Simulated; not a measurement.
# What PBE and RPA@PBE cost for C4H12OTc

C4H12OTc has 18 atoms, and is taken here with a charge of −1 and with spin multiplicity 1. A run at the RPA@PBE/def2-TZVPD level (336 basis functions) needed 14 s, on 4 threads of an Intel Xeon Platinum 8488C (Sapphire Rapids), building on an earlier run. Every run below took under a minute.

Neighbour distances: Tc–O 1.68 Å, Tc–C 2.14 Å, C–H 1.11 Å. Single points, run with an electronic-structure code. Settings: no search from other starts; started from an earlier run. Each one ran with 4 threads of an Intel Xeon Platinum 8488C (Sapphire Rapids).

| Method | Basis | Energy (hartree) | Correlation energy (hartree) | HOMO–LUMO gap (eV) | Wall time | Notes |
| --- | --- | --- | --- | --- | --- | --- |
| PBE-D4 | def2-TZVPD (336 functions) | −315.59337 | – | 2.07 | 4.3 s | core potential |
| r²SCAN-D4 | def2-TZVPD (336 functions) | −315.75380 | – | 2.56 | 7.5 s | core potential; also forces |
| HF | STO-3G (64 functions) | −4393.50894 | – | 13.82 | 0.85 s |  |
| CAM-B3LYP-D4 | def2-TZVPD (336 functions) | −315.67084 | – | 6.36 | 8.5 s | core potential |
| HSE06-D4 | def2-TZVPD (336 functions) | −315.53249 | – | 3.50 | 7.0 s | core potential |
| r²SCANh-D4 | def2-TZVPD (336 functions) | −315.71034 | – | 3.50 | 7.5 s | core potential |
| B2PLYP | def2-TZVPD (336 functions) | −315.50847 | – | – | 14 s | 5 frozen orbitals; core potential |
| MP2 | def2-TZVPD (336 functions) | −314.98563 | −1.56705 | – | 10 s | 5 frozen orbitals; core potential |
| RPA@PBE | def2-TZVPD (336 functions) | −315.69414 | −2.37006 | – | 14 s | 5 frozen orbitals; core potential |

No ratio to PBE-D4/def2-TZVPD is drawn for the higher levels, because of different settings or a start from an earlier run. The highest filled level lies above zero in at least one run, where the extra charge is then held only by the finite basis.

The RPA@PBE/def2-TZVPD run was launched with `dft run in.yaml --threads 4 --pin off --events-out ev --progress --plain --max-ram 8704MiB`.

Times are wall-clock times, each measured once on a host shared with other jobs, which makes it rough. The program was a development build of December 2026, and later builds may differ in speed. The results hold for the settings shown, and need not be converged.
